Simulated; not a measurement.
# The cost of calculations on MgSe2

The system is a crystal of composition MgSe2. A relaxation of cell and atoms at the r²SCAN level (12 atoms, 4×4×4 k mesh) finished in 43 s, on 1 thread of an AMD EPYC 9R45 (Zen 5). Every run below took under five minutes.

Starting cell: 12 atoms, space group Pa-3, edges of 6.460 Å, angles of 90°, 22.47 Å³ per atom. Relaxations of cell and atoms, computed with an electronic-structure code. Settings: a 4×4×4 k mesh; no spin polarisation.

| Method | Basis | Relaxed volume (Å³/atom) | Gap (eV) | Wall time | Hardware | Notes |
| --- | --- | --- | --- | --- | --- | --- |
| PBE | PAW, 420 eV | 23.07 | 1.65 | 91 s | 1 thread, Arm Neoverse V2 |  |
| PBEsol | PAW, 420 eV | 22.10 | 1.61 | 22 s | 4 threads, Arm Neoverse V2 | also fields on a grid |
| r²SCAN | PAW, 500 eV | 22.60 | 2.09 | 43 s | 1 thread, AMD EPYC 9R45 (Zen 5) |  |

No ratio to PBE is drawn for r²SCAN, since the runs differ in hardware and settings.

The r²SCAN run was launched with `dft run input.yaml --threads 1 --pin off --max-ram 2560MiB --backend cpu --events-out ev --progress --plain --runs-dir out`.

Each time is the wall time of a single run on a host shared with other jobs, which makes it rough. The program was a development build of December 2026, and later builds may differ in speed. Gaps are read on the k mesh, which can miss the band edges. Results belong to these settings; their convergence is not shown here.
